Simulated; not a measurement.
# What HF and r²SCAN cost for C5H8Si2

C5H8Si2 (SMILES C#CC[SiH]([SiH3])C#C) has 15 atoms, and is taken here as neutral and with spin multiplicity 1. A run at the r²SCAN-D4/def2-SVP level (146 basis functions) needed 1.9 s, on 4 threads of an Arm Neoverse V1. Every run below took under ten seconds.

Neighbour distances include: Si–Si 2.31 Å, Si–C 1.85 to 1.93 Å, C–C 1.20 to 1.44 Å, Si–H 1.46 to 1.48 Å. Single points, run with an electronic-structure code. Each run used 4 threads of an Arm Neoverse V1.

| Method | Basis | Energy (hartree) | Wall time | Notes |
| --- | --- | --- | --- | --- |
| r²SCAN-D4 | def2-SVP (146 functions) | −773.69043 | 1.9 s | no search from other starts |
| HF | STO-3G (51 functions) | −762.75796 | 0.18 s |  |

No cost ratio is given, since the runs differ in settings.

The r²SCAN-D4/def2-SVP run was launched with `dft run input.yaml --threads 4 --pin off --max-ram 7830MiB --events-out events.jsonl --progress --plain --runs-dir runs`.

Times are wall-clock times, each measured once on a shared host, where other jobs can slow it. The times of the program are those of a development build of December 2026. Unless noted, its times include a search for a lower state from other starts. Results belong to these settings; their convergence is not shown here.
